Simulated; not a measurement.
# What PBE and CCSD(T) cost for Ge2N2H8O

Ge2N2H8O (SMILES [NH2][GeH2][O][GeH2][NH2]) has 13 atoms, and is taken here as neutral and with spin multiplicity 1. A run at the CCSD(T)/def2-TZVPP level (301 basis functions) took 13 s, on one NVIDIA H100 GPU and 2 threads of an AMD EPYC 7R13 (Zen 3). Every run below took under a minute.

Neighbour distances: Ge–O 1.76 to 1.79 Å, Ge–N 1.83 to 1.84 Å, Ge–H 1.53 to 1.54 Å, N–H 1.01 Å. Single points, computed with an electronic-structure code. Hardware for each run: one NVIDIA H100 GPU and 2 threads of an AMD EPYC 7R13 (Zen 3).

| Method | Basis | Energy (hartree) | Correlation energy (hartree) | HOMO–LUMO gap (eV) | Dipole (D) | Wall time | Notes |
| --- | --- | --- | --- | --- | --- | --- | --- |
| PBE-D4 | def2-TZVPP (301 functions) | −4342.85692 | – | 5.35 | 2.41 | 15 s | also forces |
| r²SCAN-D4 | def2-TZVPP (301 functions) | −4343.59074 | – | 6.17 | 2.45 | 15 s | also forces |
| B3LYP-D4 | def2-TZVPP (301 functions) | −4343.81862 | – | 7.06 | 2.46 | 11 s | also forces |
| PBE0-D4 | def2-TZVPP (301 functions) | −4342.97570 | – | 7.62 | – | 9.5 s |  |
| ωB97X-V | def2-TZVPP (301 functions) | −4343.26674 | – | 11.96 | – | 9.1 s |  |
| B2PLYP | def2-TZVPP (301 functions) | −4342.83191 | – | – | – | 10 s | 21 frozen orbitals |
| MP2 | def2-QZVPP (589 functions) | −4341.17872 | −1.76688 | – | – | 18 s | 21 frozen orbitals |
| CCSD(T) | def2-TZVPP (301 functions) | −4340.57794 | −1.26000 | – | – | 13 s | 21 frozen orbitals |

No ratio to PBE-D4/def2-TZVPP is drawn for the higher levels, because of different settings or a GPU on a shared host. A busy host probably lengthened these runs.

The CCSD(T)/def2-TZVPP run was launched with `dft run in.yaml --threads 2 --pin off --events-out ev --progress --plain --max-ram 32768MiB --backend cuda --devices 0, --max-vram 18GiB`.

Times are wall-clock times, each measured once on a host shared with other jobs, which makes it rough. Other jobs may have used the GPU too. The times of the program are those of a development build of December 2026. Unless noted, its times include a search for a lower state from other starts. The results hold for the settings shown, and need not be converged.
